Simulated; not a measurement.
# Timings for C3H9BOSi: r²SCAN, CCSD(T) and more

C3H9BOSi (SMILES BC1([SiH3])COC1) has 15 atoms, and is taken here as neutral and with spin multiplicity 1. A run at the CCSD(T)/def2-SVP level (133 basis functions) took 11 s, on 2 threads of an Intel Xeon 6975P-C (Granite Rapids).

Neighbour distances include: Si–C 1.91 Å, C–O 1.42 Å, C–C 1.55 Å, B–C 1.53 Å. Single points, run with an electronic-structure code. Each one ran with 2 threads of an Intel Xeon 6975P-C (Granite Rapids).

| Method | Basis | Energy (hartree) | Correlation energy (hartree) | Wall time | Notes |
| --- | --- | --- | --- | --- | --- |
| MP2 | def2-TZVPP (323 functions) | −508.30908 | −0.96545 | 7.5 s | 10 frozen orbitals |
| CCSD(T) | def2-SVP (133 functions) | −507.87006 | −0.87600 | 11 s | 10 frozen orbitals |

No cost ratio is given, since the runs differ in settings.

Another geometry was used too. Neighbour distances include: Si–C 1.92 Å, C–O 1.43 Å, C–C 1.54 Å, B–C 1.54 Å. Single point, run with an electronic-structure code. Settings: def2-SVP (133 functions); no search from other starts. r²SCAN-D4 took 1.4 s on 2 threads of an Intel Xeon 6975P-C (Granite Rapids). Result: energy −508.80695 hartree, HOMO–LUMO gap 3.67 eV.

The CCSD(T)/def2-SVP run was launched with `dft run input.yaml --threads 2 --pin off --max-ram 5220MiB --events-out events.jsonl --progress --plain --runs-dir runs`.

Each time is the wall time of a single run on a host shared with other jobs, which makes it rough. The times of the program are those of a development build of December 2026. Unless noted, its times include a search for a lower state from other starts. Results belong to these settings; their convergence is not shown here.
